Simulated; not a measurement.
# What LDA and CCSD(T) cost for C3H7Ga

C3H7Ga has 11 atoms, and is taken here as neutral and with spin multiplicity 1. A run at the CCSD(T)/def2-TZVPP level (239 basis functions) needed 2.5 min, on 4 threads of an Arm Neoverse V1. Every run below took under five minutes.

Neighbour distances: Ga–C 1.99 to 2.46 Å, C–C 1.55 Å, Ga–H 1.57 Å, C–H 1.09 to 1.10 Å. Single points, computed with an electronic-structure code. Each run used 4 threads of an Arm Neoverse V1.

| Method | Basis | Energy (hartree) | Correlation energy (hartree) | HOMO–LUMO gap (eV) | Dipole (D) | Wall time | Notes |
| --- | --- | --- | --- | --- | --- | --- | --- |
| LDA | def2-TZVPP (239 functions) | −2039.22771 | – | 3.61 | – | 1.4 s |  |
| BLYP-D4 | def2-TZVPP (239 functions) | −2043.39722 | – | 3.62 | – | 2.4 s |  |
| B97M-V | def2-TZVPP (239 functions) | −2043.01955 | – | 4.05 | – | 11 s |  |
| r²SCAN-D4 | def2-TZVPP (239 functions) | −2043.29878 | – | 4.22 | 0.10 | 5.5 s | also forces |
| HSE06-D4 | def2-TZVPP (239 functions) | −2042.98151 | – | 4.90 | – | 3.5 s |  |
| PBE0-D4 | def2-TZVPP (239 functions) | −2042.99016 | – | 5.66 | – | 3.2 s |  |
| r²SCAN0-D4 | def2-TZVPP (239 functions) | −2043.26354 | – | 5.98 | – | 6.0 s |  |
| B2PLYP | def2-TZVPP (239 functions) | −2042.90130 | – | – | – | 6.0 s | 12 frozen orbitals |
| MP2 | def2-QZVPP (470 functions) | −2041.99427 | −1.03161 | – | – | 33 s | 12 frozen orbitals |
| RPA@PBE | def2-TZVPP (239 functions) | −2042.09200 | −1.23150 | – | – | 6.5 s | 12 frozen orbitals |
| CCSD(T) | def2-TZVPP (239 functions) | −2041.73171 | −0.81443 | – | – | 2.5 min | 12 frozen orbitals |

With matching settings and hardware, B2PLYP/def2-TZVPP took about 4.3 times as long as LDA/def2-TZVPP, RPA@PBE/def2-TZVPP about 4.7 times and CCSD(T)/def2-TZVPP about 110 times. No ratio to LDA/def2-TZVPP is drawn for r²SCAN-D4/def2-TZVPP or MP2/def2-QZVPP, since the runs differ in settings.

The CCSD(T)/def2-TZVPP run was launched with `dft run in.yaml --threads 4 --pin off --events-out ev --progress --plain --max-ram 10444MiB`.

Times are wall-clock times, each measured once on a shared host, where other jobs can slow it. The times of the program are those of a development build of December 2026. Unless noted, its times include a search for a lower state from other starts. The results hold for the settings shown, and need not be converged.
